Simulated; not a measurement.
Timings for CsGa4: PBEsol and r²SCAN

The system is a crystal of composition CsGa4. A relaxation of cell and atoms at the r²SCAN level (5 atoms, 12×12×12 k mesh) took 8.2 min, on 1 thread of an Arm Neoverse V1. Every run below took under ten minutes.

Starting cell: 5 atoms, space group I4/mmm, edges of 6.641 Å, angles of 139.4°, 139.4° and 58.7°, 24.55 Å³ per atom. Relaxation of cell and atoms, run with an electronic-structure code. Settings: plane waves to 500 eV with PAW; a 12×12×12 k mesh; no spin polarisation. r²SCAN took 8.2 min on 1 thread of an Arm Neoverse V1. Result: relaxed volume 24.52 Å³/atom, no gap.

Starting cell: 5 atoms, space group I4/mmm, edges of 6.538 Å, angles of 139.2°, 139.2° and 59.1°, 23.66 Å³ per atom. Relaxation of cell and atoms, computed with an electronic-structure code. Settings: plane waves to 420 eV with PAW; a 12×12×12 k mesh; no spin polarisation. PBEsol took 3.1 min on 1 thread of an Arm Neoverse V1. Result: relaxed volume 23.64 Å³/atom, no gap.

The r²SCAN run was launched with:
    dft run input.yaml --threads 1 --pin off --max-ram 2560MiB --backend cpu --events-out ev --progress --plain --runs-dir out

Each time is the wall time of a single run on a shared host, where other jobs can slow it. The times of the program are those of a development build of December 2026. Results belong to these settings; their convergence is not shown here.
